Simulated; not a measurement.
The cost of calculations on CBCl2N

CBCl2N has 5 atoms, and is taken here with a charge of +1 and with spin multiplicity 2. A run at the B2PLYP/def2-TZVPP level (177 basis functions) took 35 s, on 2 threads of an AMD EPYC 7R13 (Zen 3). Every run below took under a minute.

Neighbour distances: B–Cl 1.73 Å, C–N 1.15 Å, B–C 1.53 Å. Single points, run with an electronic-structure code. Settings: def2-TZVPP (177 functions); unrestricted. Hardware for each run: 2 threads of an AMD EPYC 7R13 (Zen 3).

Method     Energy (hartree)  Wall time  Notes
PBE-D4     −1037.31118       12 s
r²SCAN-D4  −1037.69254       34 s
B3LYP-D4   −1037.85249       11 s
PBE0-D4    −1037.36516       11 s
ωB97M-V    −1037.72221       47 s
B2PLYP     −1037.45650       35 s       13 frozen orbitals

No ratio to PBE-D4 is drawn for the higher levels, because of searches for a lower state.

The B2PLYP run was launched with:
    dft run in.yaml --threads 2 --pin off --events-out ev --progress --plain --max-ram 22528MiB --backend cpu

Each time is the wall time of a single run on a shared host, where other jobs can slow it. The times of the program are those of a development build of December 2026. Unless noted, its times include a search for a lower state from other starts. The results hold for the settings shown, and need not be converged.
